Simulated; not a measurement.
CH3ClFSi2: results and run times by method

CH3ClFSi2 (SMILES C[Si]=[Si](F)Cl) has 8 atoms, and is taken here as neutral and with spin multiplicity 2. A run at the r²SCAN-D4/def2-SVP level (97 basis functions) took 4.2 s, on 2 threads of an Intel Xeon Platinum 8259CL (Cascade Lake).

Neighbour distances include: Si–Cl 2.06 Å, Si–Si 2.22 Å, Si–F 1.64 Å, Si–C 1.93 Å. Single points, computed with an electronic-structure code. Settings: unrestricted. Hardware for each run: 2 threads of an Intel Xeon Platinum 8259CL (Cascade Lake).

Method     Basis                    Energy (hartree)  Wall time  Notes
r²SCAN-D4  def2-SVP (97 functions)  −1178.38060       4.2 s      no search from other starts
HF         STO-3G (40 functions)    −1162.95050       1.4 s

No ratio is drawn from the two times, since the runs differ in settings.

The r²SCAN-D4/def2-SVP run was launched with:
    dft run input.yaml --threads 2 --pin off --max-ram 4350MiB --events-out events.jsonl --progress --plain --runs-dir runs

Times are wall-clock times, each measured once on a host shared with other jobs, which makes it rough. The program was a development build of December 2026, and later builds may differ in speed. Unless noted, its times include a search for a lower state from other starts. The results hold for the settings shown, and need not be converged.
